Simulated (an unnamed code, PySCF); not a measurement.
CH4Cl2Ge at 13 levels of theory: results, times and hardware

CH4Cl2Ge (SMILES [CH3][GeH]([Cl])[Cl]) has 8 atoms, and is taken here as neutral and with spin multiplicity 1. A run at the CCSD(T)/def2-TZVPP level (219 basis functions) took 30 s in the unnamed code, on 4 threads of an AMD EPYC 9R45 (Zen 5).

Neighbour distances: Ge–Cl 2.15 Å, Ge–C 1.93 Å, Ge–H 1.53 Å, C–H 1.09 Å. Single points, run with the unnamed code. Each run used 4 threads of an AMD EPYC 9R45 (Zen 5).

Method     Basis                       Energy (hartree)  Correlation energy (hartree)  HOMO–LUMO gap (eV)  Dipole (D)  Wall time  Notes
LDA        def2-TZVPP (219 functions)  −3031.53390       –                             5.91                –           0.45 s
BLYP-D4    def2-TZVPP (219 functions)  −3038.09300       –                             5.98                –           0.65 s
B97M-V     def2-TZVPP (219 functions)  −3037.43779       –                             6.86                –           2.4 s
r²SCAN-D4  def2-TZVPP (219 functions)  −3037.96837       –                             6.72                2.72        1.4 s      also forces
BHLYP-D4   def2-TZVPP (219 functions)  −3038.02441       –                             10.68               –           1.1 s
HSE06-D4   def2-TZVPP (219 functions)  −3037.43479       –                             7.65                –           1.2 s
PBE0-D4    def2-TZVPP (219 functions)  −3037.45257       –                             8.42                –           1.1 s
B2PLYP     def2-TZVPP (219 functions)  −3037.39266       –                             –                   –           1.6 s      20 frozen orbitals
MP2        def2-QZVPP (406 functions)  −3035.90274       −1.12231                      –                   –           6.5 s      20 frozen orbitals
RPA@PBE    def2-TZVPP (219 functions)  −3035.96624       −1.31625                      –                   –           1.5 s      20 frozen orbitals
CCSD(T)    def2-TZVPP (219 functions)  −3035.59957       −0.88839                      –                   –           30 s       20 frozen orbitals

With matching settings and hardware, B2PLYP/def2-TZVPP took about 0.66 times as long as B97M-V/def2-TZVPP, RPA@PBE/def2-TZVPP about 0.64 times and CCSD(T)/def2-TZVPP about 13 times. A ratio under one can come from fewer iterations or a quieter host. No ratio to B97M-V/def2-TZVPP is drawn for MP2/def2-QZVPP, since the runs differ in settings.

Neighbour distances: Ge–Cl 2.15 Å, Ge–C 1.93 Å, Ge–H 1.53 Å, C–H 1.09 Å. Single points, computed with PySCF 2.14.0. Settings: def2-SVP (102 functions). Hardware for each run: 1 thread of an Intel Xeon at 2.5 GHz (Skylake/Cascade Lake).

Method   Energy (hartree)  Correlation energy (hartree)  HOMO–LUMO gap (eV)  Dipole (D)  Notes
HF       −3034.08306       –                             15.84               2.91        also forces
PBE0     −3036.81953       –                             8.66                2.72        also forces
CCSD(T)  −3034.77402       −0.69096                      –                   –           20 frozen orbitals

No ratio to HF is drawn for PBE0 or CCSD(T), because of different settings or possibly different loads on the hosts.

The CCSD(T)/def2-TZVPP run was launched with:
    dft run in.yaml --threads 4 --pin off --events-out ev --progress --plain --max-ram 10444MiB

Times are wall-clock times, each measured once on a shared host, where other jobs can slow it. The times of the unnamed code are those of a development build of December 2026. Unless noted, its times include a search for a lower state from other starts. The results hold for the settings shown, and need not be converged.
